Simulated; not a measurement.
# Ru36C6H6: results and run times by method

The system is a slab of composition Ru36C6H6. A run at the r²SCAN level (48 atoms, 4×4×1 k mesh) finished in 9.2 s, on one NVIDIA H100 GPU and 4 threads of an AMD EPYC 7R13 (Zen 3). Every run below took under a minute.

Cell: 48 atoms, edges of 8.100, 8.100 and 22.915 Å, angles of 90°, 90° and 60°. Single points with forces, run with an electronic-structure code. Settings: a 4×4×1 k mesh; no spin polarisation. Each run used one NVIDIA H100 GPU and 4 threads of an AMD EPYC 7R13 (Zen 3).

| Method | Basis | Gap (eV) | Largest force (eV/Å) | Wall time |
| --- | --- | --- | --- | --- |
| PBE | PAW, 420 eV | none | 0.684 | 14 s |
| revPBE-D3(BJ) | PAW, 420 eV | none | 0.608 | 17 s |
| r²SCAN | PAW, 500 eV | none | 0.744 | 9.2 s |

No ratio to PBE is drawn for r²SCAN, since the runs differ in settings. The forces show that the atoms are well away from equilibrium.

Each time is the wall time of a single run on a host shared with other jobs, which makes it rough. Other jobs may have used the GPU too. The program was a development build of December 2026, and later builds may differ in speed. The results hold for the settings shown, and need not be converged.
